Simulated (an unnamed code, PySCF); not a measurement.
# How long does PBE0 take for C5H9BO2?

C5H9BO2 (SMILES CCC1=CC=[O+][BH2-]O1) has 17 atoms, and is taken here as neutral and with spin multiplicity 1. An NMR calculation at the PBE0/pcSseg-1 level (181 basis functions) needed 19 s in PySCF, on 1 thread of an Arm Neoverse V2.

Neighbour distances include: C–O 1.26 Å, B–O 1.54 Å, C–C 1.38 to 1.53 Å, C–H 1.07 to 1.09 Å. Single points, computed with the unnamed code. Each run used 2 threads of an Intel Xeon at 2.7 GHz.

| Method | Basis | Energy (hartree) | Notes |
| --- | --- | --- | --- |
| r²SCAN-D4 | def2-SVP (157 functions) | −370.79706 | no search from other starts |
| HF | STO-3G (49 functions) | −364.37616 |  |

Another geometry was used too. Neighbour distances include: C–O 1.27 Å, B–O 1.52 to 1.54 Å, C–C 1.39 to 1.52 Å, C–H 1.09 to 1.11 Å. NMR calculation, computed with PySCF 2.14.0 (with in-house routines). Settings: pcSseg-1 (181 functions); density fitting; continuum solvent, chloroform. PBE0 took 19 s on 1 thread of an Arm Neoverse V2. Result: mean C shielding 77.5 ppm, mean H shielding 27.99 ppm, HOMO–LUMO gap 5.14 eV.

The r²SCAN-D4/def2-SVP run was launched with `dft run input.yaml --threads 2 --pin off --max-ram 5220MiB --events-out events.jsonl --progress --plain --runs-dir runs`.

Each time is the wall time of a single run on a host shared with other jobs, which makes it rough. The unnamed code was a development build of December 2026. Results belong to these settings; their convergence is not shown here.
